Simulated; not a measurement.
# The cost of calculations on C2H6NPS

C2H6NPS (SMILES CN(P)C=S) has 11 atoms, and is taken here as neutral and with spin multiplicity 1. A run at the CCSD(T)/def2-TZVPP level (261 basis functions) took 42 s, on 4 threads of an AMD EPYC 9R45 (Zen 5). Every run below took under a minute.

Neighbour distances include: P–N 1.73 Å, C–S 1.63 Å, C–N 1.35 to 1.45 Å, P–H 1.42 Å. Single points, run with an electronic-structure code. Each run used 4 threads of an AMD EPYC 9R45 (Zen 5).

| Method | Basis | Energy (hartree) | Correlation energy (hartree) | HOMO–LUMO gap (eV) | Dipole (D) | Wall time | Notes |
| --- | --- | --- | --- | --- | --- | --- | --- |
| LDA | def2-TZVPP (261 functions) | −870.36644 | – | 3.04 | – | 0.55 s |  |
| BLYP-D4 | def2-TZVPP (261 functions) | −874.14489 | – | 3.06 | – | 0.85 s |  |
| B97M-V | def2-TZVPP (261 functions) | −873.98566 | – | 3.56 | – | 2.9 s |  |
| r²SCAN-D4 | def2-TZVPP (261 functions) | −874.05212 | – | 3.44 | 4.03 | 1.7 s | also forces |
| BHLYP-D4 | def2-TZVPP (261 functions) | −874.10365 | – | 7.31 | – | 1.2 s |  |
| HSE06-D4 | def2-TZVPP (261 functions) | −873.73936 | – | 4.41 | – | 1.4 s |  |
| PBE0-D4 | def2-TZVPP (261 functions) | −873.76168 | – | 5.19 | – | 1.2 s |  |
| B2PLYP | def2-TZVPP (261 functions) | −873.81481 | – | – | – | 2.2 s | 13 frozen orbitals |
| MP2 | def2-QZVPP (491 functions) | −872.96593 | −0.93251 | – | – | 8.5 s | 13 frozen orbitals |
| RPA@PBE | def2-TZVPP (261 functions) | −873.39284 | −1.45237 | – | – | 1.9 s | 13 frozen orbitals |
| CCSD(T) | def2-TZVPP (261 functions) | −872.96897 | −0.96307 | – | – | 42 s | 13 frozen orbitals |

On like hardware and at like settings, B2PLYP/def2-TZVPP took about 0.78 times as long as B97M-V/def2-TZVPP, RPA@PBE/def2-TZVPP about 0.66 times and CCSD(T)/def2-TZVPP about 14 times. A ratio under one can come from fewer iterations or a quieter host. No ratio to B97M-V/def2-TZVPP is drawn for MP2/def2-QZVPP, since the runs differ in settings.

The CCSD(T)/def2-TZVPP run was launched with `dft run in.yaml --threads 4 --pin off --events-out ev --progress --plain --max-ram 10444MiB`.

Each time is the wall time of a single run on a shared host, where other jobs can slow it. The times of the program are those of a development build of December 2026. Unless noted, its times include a search for a lower state from other starts. The results hold for the settings shown, and need not be converged.
